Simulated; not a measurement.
# The cost of calculations on AsN2H

AsN2H has 4 atoms, and is taken here as neutral and with spin multiplicity 5, which need not be its ground state. A run at the CCSDT(Q)/cc-pVDZ level (60 basis functions) needed 1.9 min, on 1 thread of an Arm Neoverse V1.

Neighbour distances: As–N 1.72 Å, As–H 1.51 Å. Single points, run with an electronic-structure code. Settings: cc-pVDZ (60 functions); unrestricted. Each one ran with 1 thread of an Arm Neoverse V1.

| Method | Energy (hartree) | Correlation energy (hartree) | Dipole (D) | Wall time | Notes |
| --- | --- | --- | --- | --- | --- |
| PBE | −2345.17380 | – | – | 4.2 s |  |
| r²SCAN | −2345.57319 | – | 1.26 | 5.5 s | also forces |
| HF | −2343.40634 | – | – | 2.0 s |  |
| B3LYP | −2345.66956 | – | – | 3.0 s |  |
| CAM-B3LYP | −2345.69742 | – | – | 3.7 s |  |
| ωB97X-V | −2345.37637 | – | – | 11 s |  |
| B2PLYP | −2345.10227 | – | – | 4.2 s | 16 frozen orbitals |
| RPA@PBE | −2343.94613 | −0.60547 | – | 6.5 s | 16 frozen orbitals |
| BCCD | −2343.76700 | −0.36067 | – | 11 s | 16 frozen orbitals |
| CCSD(T) | −2343.78189 | −0.37555 | – | 20 s | 16 frozen orbitals; also forces |
| CCSDT(Q) | −2343.78582 | −0.37948 | – | 1.9 min | 16 frozen orbitals |

No ratio to PBE is drawn for the higher levels, because of different settings or searches for a lower state. CCSDT(Q) lies 3.93 millihartree below CCSD(T).

The CCSDT(Q) run was launched with `dft run in.yaml --threads 1 --pin off --events-out ev --progress --plain --max-ram 2393MiB`.

Each time is the wall time of a single run on a host shared with other jobs, which makes it rough. The program was a development build of December 2026, and later builds may differ in speed. Unless noted, its times include a search for a lower state from other starts. Results belong to these settings; their convergence is not shown here.
